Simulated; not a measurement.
# Re6: results and run times by method

Re6 has 6 atoms, and is taken here with a charge of +1 and with spin multiplicity 2. A run at the RPA@PBE/def2-TZVP level (240 basis functions) needed 13 s, on 4 threads of an AMD EPYC 9R45 (Zen 5), building on an earlier run. Every run below took under a minute.

Neighbour distances: Re–Re 2.33 to 3.51 Å. Single points, run with an electronic-structure code. Settings: def2-TZVP (240 functions); unrestricted; no search from other starts; core potential; started from an earlier run. Each run used 4 threads of an AMD EPYC 9R45 (Zen 5).

| Method | Energy (hartree) | Correlation energy (hartree) | Wall time | Notes |
| --- | --- | --- | --- | --- |
| PBE-D4 | −469.85883 | – | 7.5 s | also forces |
| revPBE-D4 | −470.05963 | – | 6.0 s |  |
| B97M-V | −469.37268 | – | 20 s |  |
| r²SCAN-D4 | −469.73911 | – | 47 s |  |
| PBE0-D4 | −469.38928 | – | 44 s |  |
| MP2 | −467.14361 | −2.44893 | 16 s | no frozen orbitals |
| RPA@PBE | −467.88860 | −3.65118 | 13 s | no frozen orbitals |

No ratio to PBE-D4 is drawn for the higher levels, since the runs differ in settings. ⟨S²⟩ of the unrestricted determinant reaches 9.99, against 0.75 for a pure spin state.

The RPA@PBE run was launched with `dft run in.yaml --threads 4 --pin off --events-out ev --progress --plain --max-ram 4787MiB`.

Each time is the wall time of a single run on a shared host, where other jobs can slow it. The times of the program are those of a development build of December 2026. The results hold for the settings shown, and need not be converged.
